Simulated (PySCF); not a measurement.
What PBE0 and B3LYP cost for CH4F2GeSe

CH4F2GeSe (SMILES [F][GeH]([F])[CH2][SeH]) has 9 atoms, and is taken here as neutral and with spin multiplicity 1. A TDDFT calculation at the B3LYP/def2-SVPD level (177 basis functions) needed 53 s in PySCF, on 1 thread of an Arm Neoverse N1. Every run below took under a minute.

Neighbour distances include: Ge–F 1.74 Å, C–Se 1.96 Å, Ge–C 1.99 Å, Se–H 1.45 Å. TDDFT calculation with polarisability and fields on a grid, computed with PySCF 2.14.0 (with in-house routines). Settings: def2-SVPD (177 functions); density fitting. B3LYP (8 singlets and 3 triplets) took 53 s on 1 thread of an Arm Neoverse N1. Result: lowest singlet excitation 4.69 eV, HOMO–LUMO gap 5.82 eV.

The geometry is the same as above. NMR calculation with field gradients, run with PySCF 2.14.0 (with in-house routines). Settings: pcSseg-1 (153 functions); density fitting. PBE0 took 33 s on 1 thread of an Arm Neoverse N1. Result: mean C shielding 172.8 ppm, mean H shielding 28.49 ppm, HOMO–LUMO gap 6.51 eV.

Each time is the wall time of a single run on a host shared with other jobs, which makes it rough. The results hold for the settings shown, and need not be converged.
